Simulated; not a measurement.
# Rb3H4 at 10 levels of theory: results, times and hardware

Rb3H4 has 7 atoms, and is taken here with a charge of −1 and with spin multiplicity 1. A run at the CCSD(T)/def2-TZVPPD level (188 basis functions) needed 17 s, on 4 threads of an AMD EPYC 9R45 (Zen 5), building on an earlier run. Every run below took under a minute.

Neighbour distances: Rb–Rb 3.95 to 3.96 Å, Rb–H 2.77 to 2.81 Å. Single points, computed with an electronic-structure code. Settings: core potential. Each one ran with 4 threads of an AMD EPYC 9R45 (Zen 5).

| Method | Basis | Energy (hartree) | Correlation energy (hartree) | HOMO–LUMO gap (eV) | Wall time | Notes |
| --- | --- | --- | --- | --- | --- | --- |
| LDA | def2-TZVPD (135 functions) | −74.28781 | – | 2.03 | 0.40 s | no search from other starts; started from an earlier run |
| PBE-D3(BJ) | def2-TZVP (123 functions) | −74.60750 | – | – | 0.75 s | also forces |
| B97M-V | def2-TZVPD (135 functions) | −74.71827 | – | 2.20 | 3.4 s | no search from other starts; started from an earlier run |
| r²SCAN-D4 | def2-TZVPD (135 functions) | −74.66579 | – | 2.34 | 1.0 s | no search from other starts; started from an earlier run |
| B3LYP-D4 | def2-TZVPD (135 functions) | −74.70685 | – | 2.82 | 0.80 s | no search from other starts; started from an earlier run |
| PBE0-D4 | def2-TZVPD (135 functions) | −74.62158 | – | 3.08 | 0.70 s | no search from other starts; started from an earlier run |
| ωB97M-V | def2-TZVPD (135 functions) | −74.43982 | – | 5.28 | 3.3 s | no search from other starts; started from an earlier run |
| MP2 | def2-TZVPD (135 functions) | −73.93837 | −0.30303 | – | 0.35 s | no frozen orbitals; no search from other starts; started from an earlier run |
| RPA@PBE | def2-TZVPD (135 functions) | −74.18813 | −0.57345 | – | 1.3 s | no frozen orbitals; no search from other starts; started from an earlier run |
| CCSD(T) | def2-TZVPPD (188 functions) | −74.10446 | −0.46796 | – | 17 s | no frozen orbitals; no search from other starts; started from an earlier run |

No ratio to PBE-D3(BJ)/def2-TZVP is drawn for the higher levels, since the runs differ in settings.

The CCSD(T)/def2-TZVPPD run was launched with `dft run in.yaml --threads 4 --pin off --events-out ev --progress --plain --max-ram 3916MiB`.

Times are wall-clock times, each measured once on a host shared with other jobs, which makes it rough. The program was a development build of December 2026, and later builds may differ in speed. Unless noted, its times include a search for a lower state from other starts. Results belong to these settings; their convergence is not shown here.
